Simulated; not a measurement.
How long does CCSD(T) take for CH7Cl2NSi?

CH7Cl2NSi has 12 atoms, and is taken here as neutral and with spin multiplicity 1. A run at the CCSD(T)/def2-TZVPP level (286 basis functions) needed 2.6 min, on 8 threads of an Arm Neoverse V2. Every run below took under five minutes.

Neighbour distances include: Si–Cl 2.06 Å, Si–N 1.80 Å, C–N 1.47 Å, Cl–H 1.62 Å. The geometry comes from a search for a transition state. Single points, run with an electronic-structure code. Each one ran with 8 threads of an Arm Neoverse V2.

Method     Basis                       Energy (hartree)  Correlation energy (hartree)  HOMO–LUMO gap (eV)  Wall time  Notes
LDA        def2-TZVPP (286 functions)  −1302.12782       –                             –                   1.1 s
PBE-D4     def2-TZVPP (286 functions)  −1306.46934       –                             –                   1.6 s
B97M-V     def2-TZVPP (286 functions)  −1306.79066       –                             –                   7.0 s
r²SCAN-D4  def2-TZVPP (286 functions)  −1306.97576       –                             –                   3.4 s
HF         STO-3G (44 functions)       −1290.04924       –                             –                   0.15 s
B3LYP-D4   def2-TZVPP (286 functions)  −1307.18984       –                             –                   2.2 s
PBE0-D4    def2-TZVPP (286 functions)  −1306.58445       –                             6.98                2.7 s
ωB97M-V    def2-TZVPP (286 functions)  −1306.99304       –                             –                   6.5 s
PBE-QIDH   def2-TZVPP (286 functions)  −1306.31435       –                             –                   4.4 s      17 frozen orbitals
MP2        def2-QZVPP (534 functions)  −1305.50918       −1.00087                      –                   18 s       17 frozen orbitals
RPA@PBE    def2-TZVPP (286 functions)  −1305.95350       −1.54844                      –                   4.3 s      17 frozen orbitals
CCSD(T)    def2-TZVPP (286 functions)  −1305.49526       −1.02680                      –                   2.6 min    17 frozen orbitals

At the same numerical settings on the same kind of machine, PBE-QIDH/def2-TZVPP took about 2.8 times as long as PBE-D4/def2-TZVPP, RPA@PBE/def2-TZVPP about 2.7 times and CCSD(T)/def2-TZVPP about 98 times. No ratio to PBE-D4/def2-TZVPP is drawn for MP2/def2-QZVPP, since the runs differ in settings.

The CCSD(T)/def2-TZVPP run was launched with:
    dft run in.yaml --threads 8 --pin off --events-out ev --progress --plain --max-ram 19148MiB

Each time is the wall time of a single run on a host shared with other jobs, which makes it rough. The program was a development build of December 2026, and later builds may differ in speed. Unless noted, its times include a search for a lower state from other starts. The results hold for the settings shown, and need not be converged.
